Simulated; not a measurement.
CH2SSi2 at 2 levels of theory: results, times and hardware

CH2SSi2 (SMILES [SiH2]=C1[Si-]=[S+]1) has 6 atoms, and is taken here as neutral and with spin multiplicity 1. A run at the r²SCAN-D4/def2-SVP level (78 basis functions) took 1.4 s, on 2 threads of an Arm Neoverse V1.

Neighbour distances: Si–S 2.21 Å, C–S 1.85 Å, Si–C 1.76 to 1.84 Å, Si–H 1.45 to 1.46 Å. Single points, run with an electronic-structure code. Hardware for each run: 2 threads of an Arm Neoverse V1.

Method     Basis                    Energy (hartree)  Wall time  Notes
r²SCAN-D4  def2-SVP (78 functions)  −1015.96945       1.4 s      no search from other starts
HF         STO-3G (34 functions)    −1002.79734       0.14 s

No ratio is drawn from the two times, since the runs differ in settings.

The r²SCAN-D4/def2-SVP run was launched with:
    dft run input.yaml --threads 2 --pin off --max-ram 4350MiB --events-out events.jsonl --progress --plain --runs-dir runs

Times are wall-clock times, each measured once on a shared host, where other jobs can slow it. The times of the program are those of a development build of December 2026. Unless noted, its times include a search for a lower state from other starts. The results hold for the settings shown, and need not be converged.
